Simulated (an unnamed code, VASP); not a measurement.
# NaS2: results and run times by method

The system is a periodic cell of composition NaS2. A run at the HSE06 level (24 atoms, 2×2×2 k mesh) finished in 2.4 min in the unnamed code, on 6 threads of an AMD EPYC 9R45 (Zen 5).

Cell: 24 atoms, space group I-42d, edges of 8.976 Å, angles of 115.2°, 115.2° and 98.6°, 22.59 Å³ per atom. Single points with forces, stress, DOS, Bader charges, populations and fields on a grid, run with the unnamed code. Settings: no spin polarisation. Each run used 6 threads of an AMD EPYC 9R45 (Zen 5).
- r²SCAN (plane waves to 500 eV with PAW (an earlier set); 4×4×4 mesh; also bands on a path): 73 s; gap 2.30 eV, pressure 0.0 GPa, largest force 0.002 eV/Å
- HSE06 (plane waves to 420 eV with PAW (an earlier set); 2×2×2 mesh; also bands on a path): 2.4 min; gap 3.18 eV, pressure 0.0 GPa, largest force 0.234 eV/Å
- PBE0 (plane waves to 420 eV with PAW (an earlier set); 2×2×2 mesh): 57 s; gap 3.92 eV, pressure −0.1 GPa, largest force 0.256 eV/Å

No ratio to r²SCAN is drawn for HSE06 or PBE0, since the runs differ in settings.

Starting cell: 24 atoms, space group I-42d, edges of 8.988 Å, angles of 115.5°, 115.5° and 98°, 22.62 Å³ per atom. Relaxation of cell and atoms, run with the unnamed code. Settings: plane waves to 500 eV with PAW (an earlier set); a 4×4×4 k mesh; no spin polarisation. r²SCAN took 69 s on 6 threads of an AMD EPYC 9R45 (Zen 5). Result: relaxed volume 22.59 Å³/atom, gap 2.30 eV.

Cell: 24 atoms, space group I-42d, edges of 8.976 Å, angles of 115.2°, 115.2° and 98.6°, 22.59 Å³ per atom. Single point with forces and stress, run with VASP 6.6.1. Settings: plane waves to 400 eV with PAW (Na_pv, S); a 2×2×2 k mesh; no spin polarisation; PBE0 (PRECFOCK = Fast). Result: gap 3.96 eV, pressure −0.7 GPa, largest force 0.398 eV/Å.

The HSE06 run was launched with `dft run input.yaml --threads 6 --pin off --max-ram 14336MiB --backend cpu --events-out ev --progress --plain --runs-dir out`.

Each time is the wall time of a single run on a host shared with other jobs, which makes it rough. The times of the unnamed code are those of a development build of December 2026. Gaps are read on the k mesh, which can miss the band edges. The results hold for the settings shown, and need not be converged.
